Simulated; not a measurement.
# The cost of calculations on MoSiH2

MoSiH2 has 4 atoms, and is taken here as neutral and with spin multiplicity 3, which need not be its ground state. A run at the CCSD(T)/def2-SVP level (59 basis functions) took 18 s, on 1 thread of an Intel Xeon Platinum 8259CL (Cascade Lake). Every run below took under five minutes.

Neighbour distances: Mo–Si 2.34 Å, Si–H 1.50 Å. Single points, run with an electronic-structure code. Settings: core potential.

| Method | Basis | Energy (hartree) | Correlation energy (hartree) | Wall time | Hardware | Notes |
| --- | --- | --- | --- | --- | --- | --- |
| LDA | def2-TZVPP (126 functions) | −357.43306 | – | 15 s | 1 × NVIDIA H100 + 2 threads, AMD EPYC 7R13 (Zen 3) | unrestricted |
| PBE | def2-TZVPP (126 functions) | −358.63101 | – | 37 s | 1 × NVIDIA H100 + 2 threads, AMD EPYC 7R13 (Zen 3) | unrestricted |
| r²SCAN | def2-TZVPP (126 functions) | −358.76844 | – | 41 s | 1 × NVIDIA H100 + 2 threads, AMD EPYC 7R13 (Zen 3) | unrestricted |
| HF | def2-TZVPP (126 functions) | −357.55749 | – | 62 s | 1 thread, AMD EPYC 7R13 (Zen 3) | unrestricted |
| B3LYP | def2-TZVPP (126 functions) | −358.80315 | – | 16 s | 1 × NVIDIA H100 + 2 threads, AMD EPYC 7R13 (Zen 3) | unrestricted |
| PBE0 | def2-TZVPP (126 functions) | −358.62337 | – | 28 s | 1 × NVIDIA H100 + 2 threads, AMD EPYC 7R13 (Zen 3) | unrestricted |
| ωB97M-V | def2-TZVPP (126 functions) | −358.62663 | – | 49 s | 1 × NVIDIA H100 + 2 threads, AMD EPYC 7R13 (Zen 3) | unrestricted |
| B2PLYP | def2-TZVPP (126 functions) | −358.44695 | – | 47 s | 1 × NVIDIA H100 + 2 threads, AMD EPYC 7R13 (Zen 3) | 9 frozen orbitals; unrestricted |
| MP2 | def2-SVP (59 functions) | −357.58579 | −0.22734 | 26 s | 1 thread, Intel Xeon Platinum 8259CL (Cascade Lake) | 9 frozen orbitals; restricted open-shell |
| RPA@PBE | def2-TZVPP (126 functions) | −358.00566 | −0.51694 | 26 s | 1 × NVIDIA H100 + 2 threads, AMD EPYC 7R13 (Zen 3) | 9 frozen orbitals; unrestricted |

No ratio to PBE/def2-TZVPP is drawn for the higher levels, because of different hardware or settings or searches for a lower state. ⟨S²⟩ of the unrestricted determinant reaches 3.84, against 2.00 for a pure spin state.

Another geometry was used too. Neighbour distances: Mo–Si 2.34 Å, Si–H 1.48 to 1.57 Å. The geometry need not be a minimum. Single points, computed with an electronic-structure code. Settings: def2-SVP (59 functions); core potential. Each run used 1 thread of an Intel Xeon Platinum 8259CL (Cascade Lake).

| Method | Energy (hartree) | Correlation energy (hartree) | Wall time | Notes |
| --- | --- | --- | --- | --- |
| PBE | −358.50312 | – | 40 s | unrestricted |
| CCSD(T) | −357.63226 | −0.27635 | 18 s | 9 frozen orbitals; restricted open-shell; no search from other starts |

No ratio is drawn from the two times, since the runs differ in settings. ⟨S²⟩ of the unrestricted determinant reaches 3.13, against 2.00 for a pure spin state. The T1 diagnostic reaches 0.076, so coupled cluster is less dependable here than usual.

The CCSD(T)/def2-SVP run was launched with `dft run in.yaml --threads 1 --pin off --events-out ev --progress --plain --max-ram 2393MiB`.

Each time is the wall time of a single run on a host shared with other jobs, which makes it rough. Other jobs may have used the GPU too. The times of the program are those of a development build of December 2026. Unless noted, its times include a search for a lower state from other starts. Results belong to these settings; their convergence is not shown here.
